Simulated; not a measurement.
# Timings for C6H3ClN2: r²SCAN, CCSD(T) and more

C6H3ClN2 (SMILES C#Cc1ccnc(Cl)n1) has 12 atoms, and is taken here as neutral and with spin multiplicity 1. A run at the CCSD(T)/def2-SVP level (145 basis functions) took 81 s, on 2 threads of an Arm Neoverse V1. Every run below took under five minutes.

Neighbour distances: C–Cl 1.74 Å, C–N 1.33 to 1.35 Å, C–C 1.22 to 1.43 Å, C–H 1.08 to 1.10 Å. Single points, computed with an electronic-structure code. Hardware for each run: 2 threads of an Arm Neoverse V1.

| Method | Basis | Energy (hartree) | Correlation energy (hartree) | Wall time | Notes |
| --- | --- | --- | --- | --- | --- |
| MP2 | def2-TZVPP (332 functions) | −798.89721 | −1.49189 | 26 s | 13 frozen orbitals |
| CCSD(T) | def2-SVP (145 functions) | −798.16714 | −1.30066 | 81 s | 13 frozen orbitals |

No ratio is drawn from the two times, since the runs differ in settings.

Another geometry was used too. Neighbour distances: C–Cl 1.70 Å, C–N 1.31 to 1.33 Å, C–C 1.20 to 1.42 Å, C–H 1.05 to 1.08 Å. Single point, computed with an electronic-structure code. Settings: def2-SVP (145 functions); no search from other starts. r²SCAN-D4 took 4.5 s on 2 threads of an Arm Neoverse V1. Result: energy −799.45091 hartree, HOMO–LUMO gap 3.60 eV.

The CCSD(T)/def2-SVP run was launched with `dft run input.yaml --threads 2 --pin off --max-ram 5220MiB --events-out events.jsonl --progress --plain --runs-dir runs`.

Times are wall-clock times, each measured once on a shared host, where other jobs can slow it. The times of the program are those of a development build of December 2026. Unless noted, its times include a search for a lower state from other starts. The results hold for the settings shown, and need not be converged.
